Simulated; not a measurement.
# CSi4: results and run times by method

CSi4 has 5 atoms, and is taken here with a charge of +1 and with spin multiplicity 2. A run at the CCSD(T)/def2-TZVPP level (199 basis functions) needed 9.5 min, on 4 threads of an Arm Neoverse V1, building on an earlier run. Every run below took under ten minutes.

Neighbour distances: Si–Si 2.34 to 2.40 Å, Si–C 1.78 to 2.17 Å. Single points, computed with an electronic-structure code. Settings: unrestricted; no search from other starts. Hardware for each run: 4 threads of an Arm Neoverse V1.

| Method | Basis | Energy (hartree) | Correlation energy (hartree) | Wall time | Notes |
| --- | --- | --- | --- | --- | --- |
| PBE-D4 | def2-TZVP (179 functions) | −1195.11790 | – | 3.3 s | started from an earlier run |
| r²SCAN-D4 | def2-TZVP (179 functions) | −1195.59462 | – | 9.5 s | started from an earlier run |
| PBE0-D4 | def2-TZVP (179 functions) | −1195.20222 | – | 9.5 s |  |
| CCSD(T) | def2-TZVPP (199 functions) | −1193.84524 | −0.60508 | 9.5 min | 21 frozen orbitals; started from an earlier run |

No ratio to PBE-D4/def2-TZVP is drawn for r²SCAN-D4/def2-TZVP, PBE0-D4/def2-TZVP or CCSD(T)/def2-TZVPP, because of different settings or a start from an earlier run. ⟨S²⟩ of the unrestricted determinant reaches 0.99, against 0.75 for a pure spin state.

The CCSD(T)/def2-TZVPP run was launched with `dft run in.yaml --threads 4 --pin off --events-out ev --progress --plain --max-ram 4787MiB`.

Each time is the wall time of a single run on a shared host, where other jobs can slow it. The program was a development build of December 2026, and later builds may differ in speed. Results belong to these settings; their convergence is not shown here.
